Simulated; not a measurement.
Timings for C5H6BrNSi: HF and r²SCAN

C5H6BrNSi (SMILES [SiH3]c1cncc(Br)c1) has 14 atoms, and is taken here as neutral and with spin multiplicity 1. A run at the r²SCAN-D4/def2-SVP level (164 basis functions) took 11 s, on 2 threads of an AMD EPYC (Zen 3).

Neighbour distances include: C–Br 1.91 Å, Si–C 1.89 Å, C–N 1.32 Å, C–C 1.38 to 1.39 Å. Single points, run with an electronic-structure code. Hardware for each run: 2 threads of an AMD EPYC (Zen 3).

Method     Basis                     Energy (hartree)  HOMO–LUMO gap (eV)  Wall time  Notes
r²SCAN-D4  def2-SVP (164 functions)  −3111.76795       4.28                11 s       no search from other starts
HF         STO-3G (63 functions)     −3074.51461       –                   1.9 s

No cost ratio is given, since the runs differ in settings.

The r²SCAN-D4/def2-SVP run was launched with:
    dft run input.yaml --threads 2 --pin off --max-ram 5220MiB --events-out events.jsonl --progress --plain --runs-dir runs

Times are wall-clock times, each measured once on a host shared with other jobs, which makes it rough. The times of the program are those of a development build of December 2026. Unless noted, its times include a search for a lower state from other starts. Results belong to these settings; their convergence is not shown here.
